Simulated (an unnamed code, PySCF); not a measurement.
# How long does CCSD(T) take for C3H8N2OSi?

C3H8N2OSi (SMILES O=CN1CCN[SiH2]1) has 15 atoms, and is taken here as neutral and with spin multiplicity 1. A run at the CCSD(T)/def2-SVP level (142 basis functions) finished in 20 s in the unnamed code, on 4 threads of an Arm Neoverse V2.

Neighbour distances include: Si–N 1.74 to 1.78 Å, C–O 1.21 Å, C–N 1.36 to 1.45 Å, C–C 1.53 Å. NMR calculations, run with PySCF 2.14.0 (with in-house routines). Settings: pcSseg-1 (166 functions); density fitting. Each one ran with 1 thread of an Arm Neoverse V1.

| Method | Mean C shielding (ppm) | Mean H shielding (ppm) | HOMO–LUMO gap (eV) | Notes |
| --- | --- | --- | --- | --- |
| KT2 | 100.4 | 27.07 | 5.03 |  |
| PBE0 | 97.6 | 27.21 | 7.22 | continuum solvent, cyclohexane |

Another geometry was used too. Neighbour distances include: Si–N 1.73 to 1.78 Å, C–O 1.21 Å, C–N 1.37 to 1.47 Å, C–C 1.54 Å. Single points, run with the unnamed code. Hardware for each run: 4 threads of an Arm Neoverse V2.

| Method | Basis | Energy (hartree) | Correlation energy (hartree) | Wall time | Notes |
| --- | --- | --- | --- | --- | --- |
| MP2 | def2-TZVPP (340 functions) | −592.39276 | −1.25432 | 6.6 s | 11 frozen orbitals |
| CCSD(T) | def2-SVP (142 functions) | −591.78629 | −1.10152 | 20 s | 11 frozen orbitals |

No cost ratio is given, since the runs differ in settings.

Another geometry was used too. Neighbour distances include: Si–N 1.72 to 1.76 Å, C–O 1.21 Å, C–N 1.33 to 1.45 Å, C–C 1.53 Å. Single point, computed with the unnamed code. Settings: def2-SVP (142 functions); no search from other starts. r²SCAN-D4 took 1.6 s on 4 threads of an Arm Neoverse V2. Result: energy −592.88418 hartree.

The CCSD(T)/def2-SVP run was launched with `dft run input.yaml --threads 4 --pin off --max-ram 7830MiB --events-out events.jsonl --progress --plain --runs-dir runs`.

Times are wall-clock times, each measured once on a shared host, where other jobs can slow it. The times of the unnamed code are those of a development build of December 2026. Unless noted, its times include a search for a lower state from other starts. The results hold for the settings shown, and need not be converged.
